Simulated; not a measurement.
# Timings for NaLi3: PBE, CCSD(T) and more

NaLi3 has 4 atoms, and is taken here with a charge of +1 and with spin multiplicity 2. A run at the CCSD(T)/def2-TZVPP level (89 basis functions) finished in 4.8 s, on 4 threads of an Arm Neoverse V2, building on an earlier run. Every run below took under ten seconds.

Neighbour distances: Na–Li 3.25 Å, Li–Li 2.66 to 3.06 Å. Single points, run with an electronic-structure code. Settings: unrestricted. Each run used 4 threads of an Arm Neoverse V2.

| Method | Basis | Energy (hartree) | Correlation energy (hartree) | Wall time | Notes |
| --- | --- | --- | --- | --- | --- |
| PBE | def2-TZVP (74 functions) | −184.47024 | – | 0.80 s | no search from other starts; started from an earlier run |
| r²SCAN | def2-TZVP (74 functions) | −184.60695 | – | 1.7 s | no search from other starts; started from an earlier run |
| PBE0 | def2-TZVP (74 functions) | −184.49876 | – | 1.1 s |  |
| CCSD(T) | def2-TZVPP (89 functions) | −184.35314 | −0.31380 | 4.8 s | 1 frozen orbital; no search from other starts; started from an earlier run |

No ratio to PBE/def2-TZVP is drawn for r²SCAN/def2-TZVP, PBE0/def2-TZVP or CCSD(T)/def2-TZVPP, because of different settings or a start from an earlier run.

The CCSD(T)/def2-TZVPP run was launched with `dft run in.yaml --threads 4 --pin off --events-out ev --progress --plain --max-ram 3916MiB`.

Times are wall-clock times, each measured once on a shared host, where other jobs can slow it. The times of the program are those of a development build of December 2026. Unless noted, its times include a search for a lower state from other starts. The results hold for the settings shown, and need not be converged.
